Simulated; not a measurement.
How long does r²SCAN take for BaHf2O4?

The system is a crystal of composition BaHf2O4. A run at the r²SCAN level (7 atoms, 10×10×6 k mesh) finished in 84 s, on 1 thread of an Intel Xeon Platinum 8259CL (Cascade Lake). Every run below took under five minutes.

Cell: 7 atoms, space group P4/mmm, edges of 3.984, 3.984 and 8.093 Å, angles of 90°, 18.35 Å³ per atom. Single points with forces and stress, run with an electronic-structure code. Settings: no spin polarisation. Each one ran with 1 thread of an Intel Xeon Platinum 8259CL (Cascade Lake).

Method  Basis        k mesh   Gap (eV)  Pressure (GPa)  Largest force (eV/Å)  Wall time
PBE     PAW, 420 eV  6×6×4    none      0.0             0.001                 14 s
r²SCAN  PAW, 500 eV  10×10×6  none      −2.3            0.029                 84 s

No ratio is drawn from the two times, since the runs differ in settings.

The r²SCAN run was launched with:
    dft run input.yaml --threads 1 --pin off --max-ram 2560MiB --backend cpu --events-out ev --progress --plain --runs-dir out

Each time is the wall time of a single run on a host shared with other jobs, which makes it rough. The program was a development build of December 2026, and later builds may differ in speed. The results hold for the settings shown, and need not be converged.
